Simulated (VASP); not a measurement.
The cost of calculations on CdAs

The system is a periodic cell of composition CdAs. A run at the r²SCAN level (2 atoms, 6×6×6 shifted k mesh) needed 3.3 min in VASP, with 1 MPI rank on an AMD EPYC (Zen 5). Every run below took under five minutes.

Cell: 2 atoms, edges of 3.913, 3.936 and 3.823 Å, angles of 60.9°, 63° and 59.1°, 21.24 Å³ per atom. Single points with forces and stress, computed with VASP 6.6.1. Settings: a 6×6×6 shifted k mesh; no spin polarisation. Each one ran with 1 MPI rank on an AMD EPYC (Zen 5).

Method  Basis                 Gap (eV)  Pressure (GPa)  Largest force (eV/Å)  Wall time  Notes
LDA     PAW (As, Cd), 500 eV  none      −0.4            0.403                 41 s
r²SCAN  PAW (As, Cd), 550 eV  none      4.2             0.495                 3.3 min    also fields on a grid

No cost ratio is given, since the runs differ in settings. The time of r²SCAN includes a first step with PBE, which took 40 s.

Each step of the r²SCAN run was launched with:
    mpirun -np 1 vasp_std > vasp.out

Times are wall-clock times, each measured once on a shared host, where other jobs can slow it. The results hold for the settings shown, and need not be converged.
